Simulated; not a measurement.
# Timings for C3H6NaO: HF and r²SCAN

C3H6NaO has 11 atoms, and is taken here as neutral and with spin multiplicity 2. A run at the r²SCAN-D4/def2-SVP level (101 basis functions) took 4.2 s, on 2 threads of an Arm Neoverse V1.

Neighbour distances include: Na–O 2.02 Å, Na–C 2.60 Å, C–O 1.27 Å, C–C 1.50 Å. Single points, computed with an electronic-structure code. Settings: unrestricted. Each run used 2 threads of an Arm Neoverse V1.
- r²SCAN-D4 (def2-SVP, 101 functions; no search from other starts): 4.2 s; energy −355.08888 hartree
- HF (STO-3G, 35 functions): 0.20 s; energy −349.35355 hartree

No ratio is drawn from the two times, since the runs differ in settings.

The r²SCAN-D4/def2-SVP run was launched with `dft run input.yaml --threads 2 --pin off --max-ram 4350MiB --events-out events.jsonl --progress --plain --runs-dir runs`.

Each time is the wall time of a single run on a shared host, where other jobs can slow it. The program was a development build of December 2026, and later builds may differ in speed. Unless noted, its times include a search for a lower state from other starts. Results belong to these settings; their convergence is not shown here.
